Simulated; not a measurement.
# C2H3Ge at 10 levels of theory: results, times and hardware

C2H3Ge has 6 atoms, and is taken here with a charge of +1 and with spin multiplicity 1. A run at the CCSD(T)/def2-TZVP level (128 basis functions) finished in 10 s, on 1 thread of an Intel Xeon 6975P-C (Granite Rapids). Every run below took under a minute.

Neighbour distances: Ge–C 1.83 Å, C–C 1.22 Å, Ge–H 1.53 Å, C–H 1.08 Å. Single points, computed with an electronic-structure code. Settings: def2-TZVP (128 functions). Each run used 1 thread of an Intel Xeon 6975P-C (Granite Rapids).

| Method | Energy (hartree) | Correlation energy (hartree) | Wall time | Notes |
| --- | --- | --- | --- | --- |
| PBE | −2154.23057 | – | 1.5 s |  |
| SVWN5 | −2150.76467 | – | 0.74 s |  |
| r²SCAN | −2154.58904 | – | 1.9 s |  |
| HF | −2152.51723 | – | 0.80 s |  |
| B3LYP | −2154.70164 | – | 1.6 s |  |
| PBE0-D4 | −2154.28944 | – | 1.8 s |  |
| ωB97M-V | −2154.49939 | – | 5.1 s |  |
| B2PLYP | −2154.21524 | – | 2.9 s | 11 frozen orbitals |
| MP2 | −2153.03440 | −0.51715 | 2.1 s | 11 frozen orbitals |
| CCSD(T) | −2153.07540 | −0.55815 | 10 s | 11 frozen orbitals |

With matching settings and hardware, ωB97M-V took about 3.3 times as long as PBE, B2PLYP about 1.9 times and MP2 about 1.4 times. No ratio to PBE is drawn for CCSD(T), since the runs differ in settings. MP2 gives 93 % of the correlation energy of CCSD(T).

The CCSD(T) run was launched with `dft run job.yaml --threads 1 --pin off --max-ram 3480MiB --events-out events.jsonl --progress --plain --runs-dir runs`.

Times are wall-clock times, each measured once on a shared host, where other jobs can slow it. The program was a development build of December 2026, and later builds may differ in speed. Unless noted, its times include a search for a lower state from other starts. The results hold for the settings shown, and need not be converged.
